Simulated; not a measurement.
# How long does r²SCAN take for SrP?

The system is a crystal of composition SrP. A relaxation of cell and atoms at the r²SCAN+rVV10 level (4 atoms, 8×8×8 k mesh) needed 76 s, on 2 threads of an Arm Neoverse V2.

Starting cell: 4 atoms, space group I4/mmm, edges of 6.514 Å, angles of 141.3°, 141.3° and 55.9°, 26.85 Å³ per atom. Relaxation of cell and atoms, computed with an electronic-structure code. Further output: fields on a grid. Settings: plane waves to 500 eV with PAW; an 8×8×8 k mesh; no spin polarisation. r²SCAN+rVV10 took 76 s on 2 threads of an Arm Neoverse V2. Result: relaxed volume 27.44 Å³/atom, gap 0.21 eV.

Starting cell: 4 atoms, space group I4/mmm, edges of 7.048 Å, angles of 145.1°, 145.1° and 50.2°, 28.53 Å³ per atom. Relaxation of cell and atoms, run with an electronic-structure code. Further output: fields on a grid. Settings: plane waves to 420 eV with PAW; an 8×8×8 k mesh; no spin polarisation. PBEsol took 46 s on 2 threads of an Arm Neoverse V2. Result: relaxed volume 26.85 Å³/atom, no gap.

The r²SCAN+rVV10 run was launched with `dft run input.yaml --threads 2 --pin off --max-ram 2211MiB --backend cpu --events-out ev --progress --plain --runs-dir out`.

Each time is the wall time of a single run on a host shared with other jobs, which makes it rough. The times of the program are those of a development build of December 2026. Gaps are read on the k mesh, which can miss the band edges. The results hold for the settings shown, and need not be converged.
